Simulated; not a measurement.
What PBE and HSE06 cost for NaLaTe2

The system is a crystal of composition NaLaTe2. A run at the HSE06 level (4 atoms, 4×4×4 k mesh) needed 3.6 min, on 2 threads of an Arm Neoverse V2. Every run below took under five minutes.

Cell: 4 atoms, space group R-3m, edges of 7.946 Å, angles of 34°, 34.92 Å³ per atom. Single points with forces and stress, run with an electronic-structure code. Settings: no spin polarisation.

Method  Basis        k mesh  Gap (eV)  Pressure (GPa)  Largest force (eV/Å)  Wall time  Hardware                    Notes
PBE     PAW, 420 eV  6×6×6   1.57      0.1             0.031                 7.3 s      2 threads, Arm Neoverse V2  also bands on a path
r²SCAN  PAW, 500 eV  4×4×4   1.89      0.1             0.007                 4.0 s      4 threads, Arm Neoverse V1  also fields on a grid
HSE06   PAW, 420 eV  4×4×4   2.10      −0.2            0.054                 3.6 min    2 threads, Arm Neoverse V2  also bands on a path and fields on a grid
PBE0    PAW, 420 eV  4×4×4   2.76      −0.2            0.046                 3.6 min    2 threads, Arm Neoverse V2  also bands on a path

No ratio to PBE is drawn for r²SCAN, HSE06 or PBE0, since the runs differ in hardware or settings.

Starting cell: 4 atoms, space group R-3m, edges of 7.985 Å, angles of 33.9°, 35.20 Å³ per atom. Relaxations of cell and atoms, computed with an electronic-structure code. Settings: a 6×6×6 k mesh; no spin polarisation. Each one ran with 2 threads of an Arm Neoverse V2.

Method  Basis        Relaxed volume (Å³/atom)  Gap (eV)  Wall time
PBEsol  PAW, 420 eV  33.51                     1.45      22 s
r²SCAN  PAW, 500 eV  34.92                     1.89      28 s

No cost ratio is given, since the runs differ in settings.

The HSE06 run was launched with:
    dft run input.yaml --threads 2 --pin off --max-ram 2211MiB --backend cpu --events-out ev --progress --plain --runs-dir out

Each time is the wall time of a single run on a shared host, where other jobs can slow it. The times of the program are those of a development build of December 2026. Gaps are read on the k mesh, which can miss the band edges. The results hold for the settings shown, and need not be converged.
